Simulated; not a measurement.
# CuSiHOF2 at 4 levels of theory: results, times and hardware

CuSiHOF2 (SMILES O[Si](F)(F)[Cu]) has 6 atoms, and is taken here as neutral and with spin multiplicity 1. A run at the CCSD(T)/def2-SVP level (96 basis functions) finished in 29 s, on 1 thread of an Arm Neoverse V1. Every run below took under a minute.

Neighbour distances: Cu–Si 2.19 Å, Si–F 1.63 Å, Si–O 1.66 Å, O–H 0.97 Å. Single points, computed with an electronic-structure code. Hardware for each run: 1 thread of an Arm Neoverse V1.
- PBE0 (def2-TZVPD, 220 functions; also forces): 25 s; energy −2205.22408 hartree, HOMO–LUMO gap 5.10 eV, dipole 3.83 D
- MP2 (def2-TZVPP, 213 functions; 13 frozen orbitals): 12 s; energy −2204.23539 hartree, correlation energy −1.72008 hartree
- CCSD(T) (def2-SVP, 96 functions; 13 frozen orbitals): 29 s; energy −2202.84431 hartree, correlation energy −1.03202 hartree

No ratio to PBE0/def2-TZVPD is drawn for MP2/def2-TZVPP or CCSD(T)/def2-SVP, since the runs differ in settings.

Another geometry was used too. Neighbour distances: Cu–Si 2.22 Å, Si–F 1.64 Å, Si–O 1.63 Å, O–H 0.96 Å. Single point, run with an electronic-structure code. Settings: def2-SVP (96 functions); no search from other starts. r²SCAN-D4 took 4.2 s on 1 thread of an Arm Neoverse V1. Result: energy −2204.98177 hartree.

The CCSD(T)/def2-SVP run was launched with `dft run input.yaml --threads 1 --pin off --max-ram 2610MiB --events-out events.jsonl --progress --plain --runs-dir runs`.

Each time is the wall time of a single run on a host shared with other jobs, which makes it rough. The times of the program are those of a development build of December 2026. Unless noted, its times include a search for a lower state from other starts. The results hold for the settings shown, and need not be converged.
